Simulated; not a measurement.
# Si2H2O2F at 4 levels of theory: results, times and hardware

Si2H2O2F (SMILES O[SiH](F)[O+]=[Si]) has 7 atoms, and is taken here with a charge of +1 and with spin multiplicity 1. A run at the MP2/def2-TZVPP level (205 basis functions) needed 12 s, on 1 thread of an Arm Neoverse N1. Every run below took under a minute.

Neighbour distances: Si–F 1.60 Å, Si–O 1.57 to 1.75 Å, Si–H 1.46 Å, O–H 0.97 Å. Single points, computed with an electronic-structure code. Each run used 1 thread of an Arm Neoverse N1.
- PBE0 (def2-TZVPD, 224 functions; also forces): 25 s; energy −830.01529 hartree, HOMO–LUMO gap 6.18 eV
- MP2 (def2-TZVPP, 205 functions; 13 frozen orbitals): 12 s; energy −829.18429 hartree, correlation energy −0.90384 hartree
- CCSD(T) (def2-SVP, 88 functions; 13 frozen orbitals): 13 s; energy −828.48197 hartree, correlation energy −0.74572 hartree

No ratio to PBE0/def2-TZVPD is drawn for MP2/def2-TZVPP or CCSD(T)/def2-SVP, since the runs differ in settings.

Another geometry was used too. Neighbour distances: Si–F 1.58 Å, Si–O 1.53 to 1.73 Å, Si–H 1.43 Å, O–H 0.96 Å. Single point, computed with an electronic-structure code. Settings: def2-SVP (88 functions); no search from other starts. r²SCAN-D4 took 4.8 s on 1 thread of an Arm Neoverse N1. Result: energy −829.81104 hartree, HOMO–LUMO gap 4.50 eV.

The MP2/def2-TZVPP run was launched with `dft run input.yaml --threads 1 --pin off --max-ram 2610MiB --events-out events.jsonl --progress --plain --runs-dir runs`.

Times are wall-clock times, each measured once on a shared host, where other jobs can slow it. The program was a development build of December 2026, and later builds may differ in speed. Unless noted, its times include a search for a lower state from other starts. Results belong to these settings; their convergence is not shown here.
